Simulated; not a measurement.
# What HF and r²SCAN cost for C5H11OP

C5H11OP (SMILES CCC1CC[PH]1=O) has 18 atoms, and is taken here as neutral and with spin multiplicity 1. A run at the r²SCAN-D4/def2-SVP level (157 basis functions) needed 2.4 s, on 4 threads of an Arm Neoverse V1. Every run below took under ten seconds.

Neighbour distances include: P–O 1.46 Å, C–P 1.85 to 1.86 Å, C–C 1.52 to 1.55 Å, P–H 1.40 Å. Single points, run with an electronic-structure code. Each one ran with 4 threads of an Arm Neoverse V1.

| Method | Basis | Energy (hartree) | Wall time | Notes |
| --- | --- | --- | --- | --- |
| r²SCAN-D4 | def2-SVP (157 functions) | −613.23159 | 2.4 s | no search from other starts |
| HF | STO-3G (50 functions) | −604.08262 | 0.24 s |  |

No ratio is drawn from the two times, since the runs differ in settings.

The r²SCAN-D4/def2-SVP run was launched with `dft run input.yaml --threads 4 --pin off --max-ram 7830MiB --events-out events.jsonl --progress --plain --runs-dir runs`.

Each time is the wall time of a single run on a shared host, where other jobs can slow it. The program was a development build of December 2026, and later builds may differ in speed. Unless noted, its times include a search for a lower state from other starts. Results belong to these settings; their convergence is not shown here.
